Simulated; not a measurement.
# C3H8BN: results and run times by method

C3H8BN (SMILES BC1CC1N) has 13 atoms, and is taken here as neutral and with spin multiplicity 1. A run at the CCSD(T)/def2-SVP level (110 basis functions) needed 4.8 s, on 2 threads of an Intel Xeon 6975P-C (Granite Rapids). Every run below took under ten seconds.

Neighbour distances include: C–N 1.43 Å, C–C 1.49 to 1.56 Å, B–C 1.53 Å, N–H 1.03 Å. Single points, run with an electronic-structure code. Each one ran with 2 threads of an Intel Xeon 6975P-C (Granite Rapids).

| Method | Basis | Energy (hartree) | Correlation energy (hartree) | Wall time | Notes |
| --- | --- | --- | --- | --- | --- |
| MP2 | def2-TZVPP (267 functions) | −198.23210 | −0.82243 | 5.4 s | 5 frozen orbitals |
| CCSD(T) | def2-SVP (110 functions) | −197.94255 | −0.74975 | 4.8 s | 5 frozen orbitals |

No cost ratio is given, since the runs differ in settings.

Another geometry was used too. Neighbour distances include: C–N 1.43 Å, C–C 1.49 to 1.53 Å, B–C 1.53 Å, N–H 1.01 Å. Single point, run with an electronic-structure code. Settings: def2-SVP (110 functions); no search from other starts. r²SCAN-D4 took 1.3 s on 2 threads of an Intel Xeon 6975P-C (Granite Rapids). Result: energy −198.40162 hartree, HOMO–LUMO gap 3.71 eV.

The CCSD(T)/def2-SVP run was launched with `dft run input.yaml --threads 2 --pin off --max-ram 5220MiB --events-out events.jsonl --progress --plain --runs-dir runs`.

Times are wall-clock times, each measured once on a shared host, where other jobs can slow it. The program was a development build of December 2026, and later builds may differ in speed. Unless noted, its times include a search for a lower state from other starts. The results hold for the settings shown, and need not be converged.
